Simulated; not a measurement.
What r²SCAN and HSE06 cost for BeLa8Al7O24

The system is a supercell of composition BeLa8Al7O24 with a charge of −1 per cell. A run at the HSE06 level (40 atoms, 1×1×1 shifted k mesh) needed 53 s, on one NVIDIA H100 GPU and 2 threads of an AMD EPYC 7R13 (Zen 3). Every run below took under a minute.

Cell: 40 atoms, edges of 7.544 Å, angles of 90°, 10.73 Å³ per atom. Single points with forces, populations and analysis of states, run with an electronic-structure code. Settings: a 1×1×1 shifted k mesh; no spin polarisation; symmetry off.

Method  Basis        Gap (eV)  Largest force (eV/Å)  Wall time  Hardware
r²SCAN  PAW, 500 eV  5.10      0.148                 29 s       2 threads, AMD EPYC 7R13 (Zen 3)
HSE06   PAW, 420 eV  6.29      0.141                 53 s       1 × NVIDIA H100 + 2 threads, AMD EPYC 7R13 (Zen 3)

No cost ratio is given, since the runs differ in hardware and settings.

The HSE06 run was launched with:
    dft run in.yaml --threads 2 --pin off --max-ram 30400MiB --runs-dir r --events-out ev --progress --plain --backend cuda --devices 0, --max-vram 18GiB

Each time is the wall time of a single run on a shared host, where other jobs can slow it. Other jobs may have used the GPU too. The times of the program are those of a development build of December 2026. Gaps lie between the cell's highest filled and lowest empty level on the k mesh. The 1×1×1 mesh is coarse, and a denser one would cost more. The results hold for the settings shown, and need not be converged.
